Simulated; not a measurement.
# The cost of calculations on C5H5ClO

C5H5ClO (SMILES OC1C=CC(Cl)=C1) has 12 atoms, and is taken here as neutral and with spin multiplicity 1. A run at the r²SCAN-D4/def2-SVP level (127 basis functions) needed 4.5 s, on 2 threads of an Intel Xeon at 2.5 GHz (Skylake/Cascade Lake). Every run below took under ten seconds.

Neighbour distances include: C–Cl 1.71 Å, C–O 1.40 Å, C–C 1.33 to 1.51 Å, O–H 0.96 Å. Single points, run with an electronic-structure code. Each one ran with 2 threads of an Intel Xeon at 2.5 GHz (Skylake/Cascade Lake).
- r²SCAN-D4 (def2-SVP, 127 functions; no search from other starts): 4.5 s; energy −728.38288 hartree, HOMO–LUMO gap 3.74 eV
- HF (STO-3G, 44 functions): 0.66 s; energy −718.27768 hartree

No ratio is drawn from the two times, since the runs differ in settings.

The r²SCAN-D4/def2-SVP run was launched with `dft run input.yaml --threads 2 --pin off --max-ram 5220MiB --events-out events.jsonl --progress --plain --runs-dir runs`.

Each time is the wall time of a single run on a host shared with other jobs, which makes it rough. The times of the program are those of a development build of December 2026. Unless noted, its times include a search for a lower state from other starts. The results hold for the settings shown, and need not be converged.
